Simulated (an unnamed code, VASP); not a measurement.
CsPtH3: PBEsol and r²SCAN

The system is a crystal of composition CsPtH3. A relaxation of cell and atoms at the r²SCAN+rVV10 level (10 atoms, 6×6×6 k mesh) needed 1.7 min in the unnamed code, on 4 threads of an Arm Neoverse V1.

Starting cell: 10 atoms, space group Cmmm, edges of 13.801, 13.801 and 3.589 Å, angles of 90°, 90° and 165.1°, 17.63 Å³ per atom. Relaxation of cell and atoms, computed with the unnamed code. Settings: plane waves to 500 eV with PAW; a 6×6×6 k mesh; no spin polarisation. r²SCAN+rVV10 took 1.7 min on 4 threads of an Arm Neoverse V1. Result: relaxed volume 17.54 Å³/atom, no gap.

The cell is the same as at the start above. Single point with forces and stress, computed with VASP 6.6.1. Settings: plane waves to 520 eV with PAW (Cs_sv, H, Pt); a 6×6×6 k mesh; no spin polarisation; PBEsol. Result: no gap, pressure 0.0 GPa, largest force 0.031 eV/Å.

The r²SCAN+rVV10 run was launched with:
    dft run input.yaml --threads 4 --pin off --max-ram 4608MiB --backend cpu --events-out ev --progress --plain --runs-dir out

Each time is the wall time of a single run on a shared host, where other jobs can slow it. The times of the unnamed code are those of a development build of December 2026. Results belong to these settings; their convergence is not shown here.
